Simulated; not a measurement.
C4H6BClSi at 2 levels of theory: results, times and hardware

C4H6BClSi (SMILES BC1=C(Cl)C=C[SiH2]1) has 13 atoms, and is taken here as neutral and with spin multiplicity 1. A run at the r²SCAN-D4/def2-SVP level (136 basis functions) needed 13 s, on 2 threads of an Intel Xeon at 2.5 GHz (Skylake/Cascade Lake). Every run below took under a minute.

Neighbour distances include: C–Cl 1.72 Å, Si–C 1.89 to 1.90 Å, C–C 1.34 to 1.45 Å, B–C 1.53 Å. Single points, computed with an electronic-structure code. Each one ran with 2 threads of an Intel Xeon at 2.5 GHz (Skylake/Cascade Lake).

Method     Basis                     Energy (hartree)  HOMO–LUMO gap (eV)  Wall time  Notes
r²SCAN-D4  def2-SVP (136 functions)  −929.99050        3.12                13 s       no search from other starts
HF         STO-3G (49 functions)     −917.62126        –                   2.8 s

No cost ratio is given, since the runs differ in settings.

The r²SCAN-D4/def2-SVP run was launched with:
    dft run input.yaml --threads 2 --pin off --max-ram 5220MiB --events-out events.jsonl --progress --plain --runs-dir runs

Times are wall-clock times, each measured once on a host shared with other jobs, which makes it rough. The program was a development build of December 2026, and later builds may differ in speed. Unless noted, its times include a search for a lower state from other starts. Results belong to these settings; their convergence is not shown here.
